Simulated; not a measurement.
# AlSi2NH6Cl2: results and run times by method

AlSi2NH6Cl2 has 12 atoms, and is taken here as neutral and with spin multiplicity 1. A run at the r²SCAN-D4/def2-SVP level (134 basis functions) took 4.2 s, on 2 threads of an Arm Neoverse V2.

Neighbour distances include: Si–Cl 2.01 to 2.16 Å, Al–Cl 2.21 Å, Al–Si 2.80 Å, Si–N 1.70 to 1.74 Å. Single points, computed with an electronic-structure code. Each run used 2 threads of an Arm Neoverse V2.
- r²SCAN-D4 (def2-SVP, 134 functions; no search from other starts): 4.2 s; energy −1799.58216 hartree, HOMO–LUMO gap 4.89 eV
- HF (STO-3G, 56 functions): 0.34 s; energy −1776.81101 hartree

No ratio is drawn from the two times, since the runs differ in settings.

The r²SCAN-D4/def2-SVP run was launched with `dft run input.yaml --threads 2 --pin off --max-ram 6090MiB --events-out events.jsonl --progress --plain --runs-dir runs`.

Each time is the wall time of a single run on a shared host, where other jobs can slow it. The times of the program are those of a development build of December 2026. Unless noted, its times include a search for a lower state from other starts. Results belong to these settings; their convergence is not shown here.
